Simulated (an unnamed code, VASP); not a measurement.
# Na2Se: results and run times by method

The system is a crystal of composition Na2Se. A run at the G₀W₀@PBE level (3 atoms, 4×4×4 k mesh) needed 1.7 min in the unnamed code, on 2 threads of an AMD EPYC 9R45 (Zen 5).

Cell: 3 atoms, space group Fm-3m, edges of 4.796 Å, angles of 60°, 25.99 Å³ per atom. Single points, computed with the unnamed code. Settings: plane waves to 420 eV with PAW; a 4×4×4 k mesh; no spin polarisation.

| Method | Gap (eV) | Pressure (GPa) | Wall time | Hardware | Notes |
| --- | --- | --- | --- | --- | --- |
| HSE06 | 3.00 | 0.2 | 18 s | 1 × NVIDIA H100 + 2 threads, AMD EPYC 7R13 (Zen 3) | also forces, stress, bands on a path and fields on a grid |
| G₀W₀@HSE06 | 4.18 | – | 63 s | 2 threads, AMD EPYC 9R45 (Zen 5) | 293 empty bands; screening to 140 eV; contour deformation |
| G₀W₀@LDA | 3.45 | – | 25 s | 2 threads, AMD EPYC 9R45 (Zen 5) | 293 empty bands; screening to 140 eV; contour deformation |
| G₀W₀@PBE | 3.65 | – | 1.7 min | 2 threads, AMD EPYC 9R45 (Zen 5) | 538 empty bands; screening to 210 eV; contour deformation |

No ratio to HSE06 is drawn for G₀W₀@HSE06, G₀W₀@LDA or G₀W₀@PBE, since the runs differ in hardware and settings. The 4.18 eV of G₀W₀@HSE06 is a quasiparticle gap; its starting point has 3.00 eV.

The cell is the same as above. Single points, computed with VASP 6.6.1. Settings: no spin polarisation.

| Method | Basis | k mesh | Gap (eV) | Pressure (GPa) | Notes |
| --- | --- | --- | --- | --- | --- |
| PBE | PAW (Na_pv, Se), 500 eV | 4×4×4 | 2.09 | 0.8 | also fields on a grid |
| r²SCAN | PAW (Na_pv, Se), 550 eV | 6×6×6 | 2.68 | −0.1 |  |
| HSE06 | PAW (Na_pv, Se), 400 eV | 4×4×4 | 3.00 | 0.0 |  |

The starting cell is the same as above. Relaxation of cell and atoms, run with VASP 6.6.1. Settings: plane waves to 500 eV with PAW (Na_pv, Se); a 4×4×4 k mesh; no spin polarisation. HSE06 result: relaxed volume 26.20 Å³/atom, gap 2.97 eV.

Starting cell: 3 atoms, space group Fm-3m, edges of 4.780 Å, angles of 60°, 25.74 Å³ per atom. Relaxations of cell and atoms, run with the unnamed code. Settings: an 8×8×8 k mesh; no spin polarisation.

| Method | Basis | Relaxed volume (Å³/atom) | Gap (eV) | Wall time | Hardware |
| --- | --- | --- | --- | --- | --- |
| PBE-D3(BJ) | PAW, 420 eV | 25.14 | 2.19 | 11 s | 1 thread, Arm Neoverse V1 |
| r²SCAN | PAW, 500 eV | 25.92 | 2.67 | 17 s | 1 thread, Arm Neoverse V2 |

No ratio is drawn from the two times, since the runs differ in hardware and settings.

The G₀W₀@PBE run was launched with `dft run input.yaml --threads 2 --pin off --max-ram 3686MiB --backend cpu --events-out ev --progress --plain --runs-dir out`.

Each time is the wall time of a single run on a shared host, where other jobs can slow it. Other jobs may have used the GPU too. The times of the unnamed code are those of a development build of December 2026. Gaps are read on the k mesh, which can miss the band edges. The results hold for the settings shown, and need not be converged.
